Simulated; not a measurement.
# Timings for Cs4Pb3SnI12: PBEsol and r²SCAN

The system is a periodic cell of composition Cs4Pb3SnI12. A run at the r²SCAN level (40 atoms, 1×1×1 shifted k mesh) finished in 2.5 min, on 4 threads of an AMD EPYC 7R13 (Zen 3). Every run below took under five minutes.

Starting cell: 40 atoms, edges of 12.461 Å, angles of 90°, 48.38 Å³ per atom. Relaxation of the atoms and part of the cell, computed with an electronic-structure code. Further output: populations. Settings: plane waves to 420 eV with PAW; a 1×1×1 shifted k mesh; no spin polarisation; symmetry off. PBEsol took 11 s on one NVIDIA H100 GPU and 4 threads of an AMD EPYC 7R13 (Zen 3). Result: relaxed volume 47.72 Å³/atom, gap 2.55 eV.

Another cell: 40 atoms, edges of 12.405 Å, angles of 90°, 47.72 Å³ per atom. Single point with forces, populations and analysis of states, computed with an electronic-structure code. Settings: plane waves to 500 eV with PAW; a 1×1×1 shifted k mesh; no spin polarisation; symmetry off. r²SCAN took 2.5 min on 4 threads of an AMD EPYC 7R13 (Zen 3). Result: gap 2.80 eV, largest force 0.035 eV/Å.

The r²SCAN run was launched with `dft run in.yaml --threads 4 --pin off --max-ram 42750MiB --runs-dir r --events-out ev --progress --plain`.

Each time is the wall time of a single run on a shared host, where other jobs can slow it. Other jobs may have used the GPU too. The program was a development build of December 2026, and later builds may differ in speed. Gaps are read on the k mesh, which can miss the band edges. The results hold for the settings shown, and need not be converged.
